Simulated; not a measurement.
# The cost of calculations on CH8BOPSi

CH8BOPSi (SMILES BC[SiH2]OP) has 13 atoms, and is taken here as neutral and with spin multiplicity 3, which need not be its ground state. A run at the ωB97X-V/aug-cc-pVTZ level (422 basis functions) finished in 2.3 min, on 4 threads of an Arm Neoverse V2.

Neighbour distances include: P–O 1.64 Å, Si–O 1.65 Å, Si–C 1.88 Å, B–C 1.53 Å. Single point, run with an electronic-structure code. Settings: aug-cc-pVTZ (422 functions); unrestricted. ωB97X-V took 2.3 min on 4 threads of an Arm Neoverse V2. Result: energy −773.62655 hartree.

Another geometry was used too. Neighbour distances include: Si–P 2.72 Å, P–O 1.33 Å, Si–O 1.82 Å, Si–C 1.92 Å. The geometry need not be a minimum. Single point, run with an electronic-structure code. Settings: def2-TZVP (215 functions); unrestricted. BLYP-D4 took 16 s on 4 threads of an Arm Neoverse V2. Result: energy −773.59102 hartree.

The ωB97X-V/aug-cc-pVTZ run was launched with `dft run in.yaml --threads 4 --pin off --events-out ev --progress --plain --max-ram 10444MiB`.

Times are wall-clock times, each measured once on a shared host, where other jobs can slow it. The times of the program are those of a development build of December 2026. Unless noted, its times include a search for a lower state from other starts. The results hold for the settings shown, and need not be converged.
